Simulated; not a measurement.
# The cost of calculations on HfN2

HfN2 has 3 atoms, and is taken here with a charge of +1 and with spin multiplicity 8, which need not be its ground state. A run at the RPA@PBE/def2-TZVPP level (118 basis functions) needed 11 s, on one NVIDIA H100 GPU and 2 threads of an AMD EPYC 7R13 (Zen 3). Every run below took under a minute.

Neighbour distances: Hf–N 1.98 Å, N–N 1.35 Å. Single points, computed with an electronic-structure code. Settings: unrestricted; core potential.

| Method | Basis | Energy (hartree) | Correlation energy (hartree) | Wall time | Hardware | Notes |
| --- | --- | --- | --- | --- | --- | --- |
| PBE | def2-SVP (60 functions) | −156.54513 | – | 21 s | 1 thread, AMD EPYC 7R13 (Zen 3) |  |
| r²SCAN | def2-SVP (60 functions) | −156.63225 | – | 42 s | 1 thread, AMD EPYC 7R13 (Zen 3) |  |
| HF | def2-SVP (60 functions) | −155.71219 | – | 5.0 s | 1 thread, AMD EPYC 7R13 (Zen 3) |  |
| B3LYP | def2-SVP (60 functions) | −156.66722 | – | 16 s | 1 thread, AMD EPYC 7R13 (Zen 3) |  |
| PBE0 | def2-SVP (60 functions) | −156.53052 | – | 19 s | 1 thread, AMD EPYC 7R13 (Zen 3) |  |
| ωB97M-V | def2-SVP (60 functions) | −156.54247 | – | 30 s | 1 thread, AMD EPYC 7R13 (Zen 3) |  |
| B2PLYP | def2-SVP (60 functions) | −156.38215 | – | 16 s | 1 thread, AMD EPYC 7R13 (Zen 3) | 6 frozen orbitals |
| RPA@PBE | def2-SVP (60 functions) | −156.09679 | −0.40996 | 22 s | 1 thread, AMD EPYC 7R13 (Zen 3) | 6 frozen orbitals |
| RPA@PBE | def2-TZVPP (118 functions) | −156.36457 | −0.53605 | 11 s | 1 × NVIDIA H100 + 2 threads, AMD EPYC 7R13 (Zen 3) | 6 frozen orbitals |

No ratio to PBE/def2-SVP is drawn for the higher levels, because of different hardware or settings or searches for a lower state.

The RPA@PBE/def2-TZVPP run was launched with `dft run in.yaml --threads 2 --pin off --events-out ev --progress --plain --max-ram 24576MiB --backend cuda --devices 0, --max-vram 18GiB`.

Each time is the wall time of a single run on a shared host, where other jobs can slow it. Other jobs may have used the GPU too. The times of the program are those of a development build of December 2026. Unless noted, its times include a search for a lower state from other starts. The results hold for the settings shown, and need not be converged.
